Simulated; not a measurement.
# Timings for NH2SO: r²SCAN, CCSD(T) and more

NH2SO (SMILES ON[S]) has 5 atoms, and is taken here as neutral and with spin multiplicity 2. A run at the CCSD(T)/def2-TZVP level (111 basis functions) needed 53 s, on 1 thread of an Intel Xeon at 2.5 GHz (Skylake/Cascade Lake). Every run below took under a minute.

Neighbour distances: N–S 1.64 Å, N–O 1.39 Å, O–H 0.97 Å, N–H 1.02 Å. Single points, run with an electronic-structure code. Settings: unrestricted. Each run used 1 thread of an Intel Xeon at 2.5 GHz (Skylake/Cascade Lake).

| Method | Basis | Energy (hartree) | Correlation energy (hartree) | Dipole (D) | Wall time | Notes |
| --- | --- | --- | --- | --- | --- | --- |
| PBE0 | def2-TZVPD (141 functions) | −529.07017 | – | 1.18 | 15 s | also forces |
| CCSD(T) | def2-TZVP (111 functions) | −528.62725 | −0.65078 | – | 53 s | 7 frozen orbitals |

No ratio is drawn from the two times, since the runs differ in settings.

Another geometry was used too. Neighbour distances: N–S 1.62 Å, N–O 1.40 Å, O–H 0.97 Å, N–H 1.01 Å. Single point, computed with an electronic-structure code. Settings: def2-SVP (56 functions); unrestricted; no search from other starts. r²SCAN-D4 took 3.6 s on 1 thread of an Intel Xeon at 2.5 GHz (Skylake/Cascade Lake). Result: energy −528.95588 hartree.

The CCSD(T)/def2-TZVP run was launched with `dft run input.yaml --threads 1 --pin off --max-ram 2610MiB --events-out events.jsonl --progress --plain --runs-dir runs`.

Each time is the wall time of a single run on a shared host, where other jobs can slow it. The program was a development build of December 2026, and later builds may differ in speed. Unless noted, its times include a search for a lower state from other starts. Results belong to these settings; their convergence is not shown here.
